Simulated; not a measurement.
# How long does r²SCAN take for Mg3Y?

The system is a crystal of composition Mg3Y. A relaxation of cell and atoms at the r²SCAN level (8 atoms, 6×6×6 k mesh) took 96 s, on 1 thread of an Arm Neoverse V2.

Starting cell: 8 atoms, space group Pm-3n, edges of 5.830 Å, angles of 90°, 24.77 Å³ per atom. Relaxations of cell and atoms, run with an electronic-structure code. Settings: a 6×6×6 k mesh; no spin polarisation.
- PBE (plane waves to 420 eV with PAW): 39 s on 1 thread of an Intel Xeon Platinum 8375C (Ice Lake); relaxed volume 26.09 Å³/atom, no gap
- r²SCAN (plane waves to 500 eV with PAW; also fields on a grid): 96 s on 1 thread of an Arm Neoverse V2; relaxed volume 25.94 Å³/atom, no gap

No cost ratio is given, since the runs differ in hardware and settings.

The r²SCAN run was launched with `dft run input.yaml --threads 1 --pin off --max-ram 3072MiB --backend cpu --events-out ev --progress --plain --runs-dir out`.

Each time is the wall time of a single run on a shared host, where other jobs can slow it. The program was a development build of December 2026, and later builds may differ in speed. Results belong to these settings; their convergence is not shown here.
